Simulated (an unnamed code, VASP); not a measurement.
The cost of calculations on Sn16O15

The system is a supercell of composition Sn16O15. A run at the HSE06 level (31 atoms, 1×1×1 shifted k mesh) took 48 s in the unnamed code, on 8 threads of an Arm Neoverse V2.

Cell: 31 atoms, edges of 7.537, 7.537 and 9.329 Å, angles of 90°, 17.10 Å³ per atom. Single points with forces, run with the unnamed code. Settings: a 1×1×1 shifted k mesh; no spin polarisation. Each run used 8 threads of an Arm Neoverse V2.

Method  Basis                         Gap (eV)  Largest force (eV/Å)  Wall time
LDA     PAW (an earlier set), 420 eV  0.82      0.643                 2.9 s
PBEsol  PAW (an earlier set), 420 eV  0.86      0.297                 3.1 s
r²SCAN  PAW (an earlier set), 500 eV  0.94      0.570                 5.7 s
HSE06   PAW (an earlier set), 420 eV  1.32      0.726                 48 s

With matching settings and hardware, HSE06 took about 17 times as long as LDA. No ratio to LDA is drawn for r²SCAN, since the runs differ in settings. The gap is 0.50 eV wider with HSE06 than with LDA. At one k point in this cell, the results of HSE06 may be off.

Cell: 31 atoms, edges of 7.537, 7.537 and 9.329 Å, angles of 90°, 17.10 Å³ per atom. Its atoms' positions may differ from those above. Single point with forces, stress and fields on a grid, computed with VASP 6.6.1. Settings: plane waves to 520 eV with PAW (O, Sn_d); a 1×1×1 k mesh; no spin polarisation; PBE0 (PRECFOCK = Fast). Result: gap 1.98 eV, pressure −6.7 GPa, largest force 0.451 eV/Å.

The HSE06 run was launched with:
    dft run input.yaml --threads 8 --pin off --max-ram 18841MiB --backend cpu --events-out ev --progress --plain --runs-dir out

Times are wall-clock times, each measured once on a shared host, where other jobs can slow it. The times of the unnamed code are those of a development build of December 2026. Gaps lie between the cell's highest filled and lowest empty level on the k mesh. The 1×1×1 mesh is coarse, and a denser one would cost more. The results hold for the settings shown, and need not be converged.
